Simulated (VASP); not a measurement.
# LaSi26C27 at 2 levels of theory: results, times and hardware

The system is a supercell of composition LaSi26C27 with a charge of −1 per cell. A run at the r²SCAN level (54 atoms, 3×3×3 k mesh) needed 65 min in VASP, with 1 MPI rank on an AMD EPYC (Zen 5).

Cell: 54 atoms, edges of 9.245 Å, angles of 60°, 10.35 Å³ per atom. Single points with forces and stress, computed with VASP 6.6.1. Settings: a 3×3×3 k mesh; no spin polarisation.
- PBE (plane waves to 520 eV with PAW (C, La, Si); also fields on a grid): 36 min with 1 MPI rank on an Intel Xeon Platinum 8259CL (Cascade Lake); largest force 0.017 eV/Å
- r²SCAN (plane waves to 580 eV with PAW (C, La, Si); also field gradients): 65 min with 1 MPI rank on an AMD EPYC (Zen 5); largest force 0.204 eV/Å

No cost ratio is given, since the runs differ in hardware and settings. The time of r²SCAN includes a first step with PBE, which took 19 min.

Each step of the r²SCAN run was launched with `mpirun -np 1 vasp_std > vasp.out`.

Each time is the wall time of a single run on a host shared with other jobs, which makes it rough. Results belong to these settings; their convergence is not shown here.
